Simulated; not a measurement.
# Timings for SiNH4F3: PBE, CCSD(T) and more

SiNH4F3 has 9 atoms, and is taken here as neutral and with spin multiplicity 1. A run at the CCSD(T)/def2-TZVPP level (222 basis functions) finished in 1.9 min, on 4 threads of an Arm Neoverse V2. Every run below took under five minutes.

Neighbour distances: Si–F 1.61 Å, Si–N 2.11 Å, Si–H 1.48 Å, N–H 1.01 Å. The geometry need not be a minimum. Single points, run with an electronic-structure code. Each run used 4 threads of an Arm Neoverse V2.

| Method | Basis | Energy (hartree) | Correlation energy (hartree) | HOMO–LUMO gap (eV) | Wall time | Notes |
| --- | --- | --- | --- | --- | --- | --- |
| LDA | def2-TZVPP (222 functions) | −643.03846 | – | – | 0.85 s |  |
| PBE-D4 | def2-TZVPP (222 functions) | −646.06330 | – | – | 1.3 s |  |
| B97M-V | def2-TZVPP (222 functions) | −646.37527 | – | – | 5.5 s |  |
| r²SCAN-D4 | def2-TZVPP (222 functions) | −646.39255 | – | – | 3.0 s |  |
| HF | STO-3G (33 functions) | −635.80964 | – | – | 0.10 s |  |
| B3LYP-D4 | def2-TZVPP (222 functions) | −646.59986 | – | – | 1.7 s |  |
| PBE0-D4 | def2-TZVPP (222 functions) | −646.09668 | – | 8.93 | 1.9 s |  |
| ωB97M-V | def2-TZVPP (222 functions) | −646.45287 | – | – | 6.0 s |  |
| PBE-QIDH | def2-TZVPP (222 functions) | −645.97601 | – | – | 3.6 s | 9 frozen orbitals |
| MP2 | def2-QZVPP (418 functions) | −645.65445 | −1.21120 | – | 14 s | 9 frozen orbitals |
| RPA@PBE | def2-TZVPP (222 functions) | −646.05162 | −1.70128 | – | 3.5 s | 9 frozen orbitals |
| CCSD(T) | def2-TZVPP (222 functions) | −645.57757 | −1.16114 | – | 1.9 min | 9 frozen orbitals |

On like hardware and at like settings, PBE-QIDH/def2-TZVPP took about 2.8 times as long as PBE-D4/def2-TZVPP, RPA@PBE/def2-TZVPP about 2.7 times and CCSD(T)/def2-TZVPP about 87 times. No ratio to PBE-D4/def2-TZVPP is drawn for MP2/def2-QZVPP, since the runs differ in settings.

The CCSD(T)/def2-TZVPP run was launched with `dft run in.yaml --threads 4 --pin off --events-out ev --progress --plain --max-ram 9574MiB`.

Each time is the wall time of a single run on a host shared with other jobs, which makes it rough. The program was a development build of December 2026, and later builds may differ in speed. Unless noted, its times include a search for a lower state from other starts. Results belong to these settings; their convergence is not shown here.
